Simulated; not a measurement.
# How long does CCSD(T) take for CH6ClNSSi?

CH6ClNSSi (SMILES C[Si](N)(S)Cl) has 11 atoms, and is taken here as neutral and with spin multiplicity 1. A run at the CCSD(T)/def2-TZVPP level (272 basis functions) took 3.3 min, on 4 threads of an Arm Neoverse V1. Every run below took under five minutes.

Neighbour distances include: Si–Cl 2.07 Å, Si–S 2.13 Å, Si–N 1.70 Å, Si–C 1.85 Å. Single points, run with an electronic-structure code. Each run used 4 threads of an Arm Neoverse V1.

| Method | Basis | Energy (hartree) | Correlation energy (hartree) | HOMO–LUMO gap (eV) | Dipole (D) | Wall time | Notes |
| --- | --- | --- | --- | --- | --- | --- | --- |
| PBE-D4 | def2-TZVPP (272 functions) | −1243.94823 | – | 5.90 | 2.83 | 3.0 s | also forces |
| r²SCAN-D4 | def2-TZVPP (272 functions) | −1244.44068 | – | 6.59 | 2.92 | 6.0 s | also forces |
| PBE0-D4 | def2-TZVPP (272 functions) | −1244.05941 | – | 8.05 | – | 4.1 s |  |
| ωB97M-V | def2-TZVPP (272 functions) | −1244.46565 | – | 11.75 | 2.84 | 15 s | also forces |
| ωB97X-V | def2-TZVPP (272 functions) | −1244.37283 | – | 12.35 | – | 10 s |  |
| B2PLYP | def2-TZVPP (272 functions) | −1244.11420 | – | – | – | 6.5 s | 17 frozen orbitals |
| MP2 | def2-QZVPP (504 functions) | −1242.98601 | −0.95201 | – | – | 25 s | 17 frozen orbitals |
| CCSD(T) | def2-TZVPP (272 functions) | −1242.97315 | −0.97697 | – | – | 3.3 min | 17 frozen orbitals |

With matching settings and hardware, r²SCAN-D4/def2-TZVPP took about 2.0 times as long as PBE-D4/def2-TZVPP, and ωB97M-V/def2-TZVPP about 4.8 times. No ratio to PBE-D4/def2-TZVPP is drawn for the other higher levels, since the runs differ in settings.

The CCSD(T)/def2-TZVPP run was launched with `dft run in.yaml --threads 4 --pin off --events-out ev --progress --plain --max-ram 10444MiB`.

Each time is the wall time of a single run on a host shared with other jobs, which makes it rough. The program was a development build of December 2026, and later builds may differ in speed. Unless noted, its times include a search for a lower state from other starts. Results belong to these settings; their convergence is not shown here.
